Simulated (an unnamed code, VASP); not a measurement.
# How long does G₀W₀@PBE take for Ba2SO?

The system is a crystal of composition Ba2SO. A run at the G₀W₀@PBE level (4 atoms, 4×4×4 k mesh) finished in 8.2 min in the unnamed code, on 2 threads of an Arm Neoverse V1.

Cell: 4 atoms, space group R-3m, edges of 7.362 Å, angles of 33.2°, 26.61 Å³ per atom. Single points, run with the unnamed code. Settings: no spin polarisation.

| Method | Basis | k mesh | Gap (eV) | Pressure (GPa) | Largest force (eV/Å) | Wall time | Hardware | Notes |
| --- | --- | --- | --- | --- | --- | --- | --- | --- |
| PBE | PAW, 420 eV | 8×8×8 | 2.09 | 0.5 | 0.120 | 6.0 s | 2 threads, Arm Neoverse V1 | also forces, stress and bands on a path |
| r²SCAN | PAW, 500 eV | 6×6×6 | 2.43 | 0.0 | 0.000 | 7.7 s | 2 threads, Arm Neoverse V1 | also forces and stress |
| HSE06 | PAW, 420 eV | 4×4×4 | 3.07 | −0.4 | 0.074 | 37 s | 4 threads, Arm Neoverse N1 | also forces and stress |
| G₀W₀@HSE06 | PAW, 420 eV | 4×4×4 | 3.79 | – | – | 16 min | 2 threads, Arm Neoverse V1 | 400 empty bands; screening to 140 eV; contour deformation |
| G₀W₀@LDA | PAW, 420 eV | 4×4×4 | 3.26 | – | – | 8.9 min | 2 threads, Arm Neoverse V1 | 400 empty bands; screening to 140 eV; contour deformation |
| G₀W₀@PBE | PAW, 420 eV | 4×4×4 | 3.25 | – | – | 8.2 min | 2 threads, Arm Neoverse V1 | 400 empty bands; screening to 140 eV; contour deformation |

No ratio to PBE is drawn for the higher levels, since the runs differ in hardware or settings. The 3.79 eV of G₀W₀@HSE06 is a quasiparticle gap; its starting point has 3.07 eV.

The cell is the same as above. Single points, computed with VASP 6.6.1. Settings: a 4×4×4 k mesh; no spin polarisation.

| Method | Basis | Gap (eV) | Pressure (GPa) | Largest force (eV/Å) | Notes |
| --- | --- | --- | --- | --- | --- |
| PBE | PAW (Ba_sv, O, S), 600 eV | 1.96 | 1.5 | 0.155 | also forces and stress |
| r²SCAN | PAW (Ba_sv, O, S), 660 eV | 2.31 | 1.0 | 0.034 | also forces and stress |
| HSE06 | PAW (Ba_sv, O, S), 520 eV | 2.97 | 0.5 | 0.102 | also forces and stress |
| G₀W₀@PBE | PAW (Ba_sv_GW, O_GW, S_GW), 500 eV | 3.12 | – | – | 188 bands; screening to 80 eV; PRECFOCK = Fast |

The 3.12 eV of G₀W₀@PBE is a quasiparticle gap; its starting point has 2.08 eV.

Starting cell: 4 atoms, space group R-3m, edges of 7.399 Å, angles of 33.1°, 26.91 Å³ per atom. Relaxation of cell and atoms, computed with VASP 6.6.1. Settings: plane waves to 660 eV with PAW (Ba_sv, O, S); a 6×6×6 k mesh; no spin polarisation. r²SCAN result: relaxed volume 27.08 Å³/atom, gap 2.35 eV.

The G₀W₀@PBE (unnamed code) run was launched with `dft run input.yaml --threads 2 --pin off --max-ram 3686MiB --backend cpu --events-out ev --progress --plain --runs-dir out`.

Each time is the wall time of a single run on a shared host, where other jobs can slow it. The times of the unnamed code are those of a development build of December 2026. Gaps are read on the k mesh, which can miss the band edges. The results hold for the settings shown, and need not be converged.
